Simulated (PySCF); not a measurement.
# How long does HSE06 take for C3H6FO3S?

C3H6FO3S (SMILES COC(C)(F)S(=O)[O-]) has 14 atoms, and is taken here with a charge of −1 and with spin multiplicity 1. An NMR calculation at the HSE06/pcSseg-1 level (173 basis functions) took 46 s in PySCF, on 1 thread of an Arm Neoverse V1.

Neighbour distances include: S–O 1.48 to 1.49 Å, C–S 1.98 Å, C–F 1.42 Å, C–O 1.38 to 1.42 Å. NMR calculations, run with PySCF 2.14.0 (with in-house routines). Settings: density fitting. Each one ran with 1 thread of an Arm Neoverse V1.
- HCTH407 (ANO-RCC-VDZP, 146 functions; also field gradients and a triplet excitation): 1.8 min; mean C shielding 115.4 ppm, mean H shielding 28.92 ppm, HOMO–LUMO gap 2.88 eV
- HSE06 (pcSseg-1, 173 functions): 46 s; mean C shielding 115.7 ppm, mean H shielding 28.98 ppm, HOMO–LUMO gap 5.53 eV
- PBE0 (ANO-RCC-VDZP, 146 functions): 32 s; mean C shielding 120.1 ppm, mean H shielding 29.05 ppm, HOMO–LUMO gap 4.83 eV

No ratio to HCTH407/ANO-RCC-VDZP is drawn for HSE06/pcSseg-1 or PBE0/ANO-RCC-VDZP, since the runs differ in settings.

Each time is the wall time of a single run on a host shared with other jobs, which makes it rough. The results hold for the settings shown, and need not be converged.
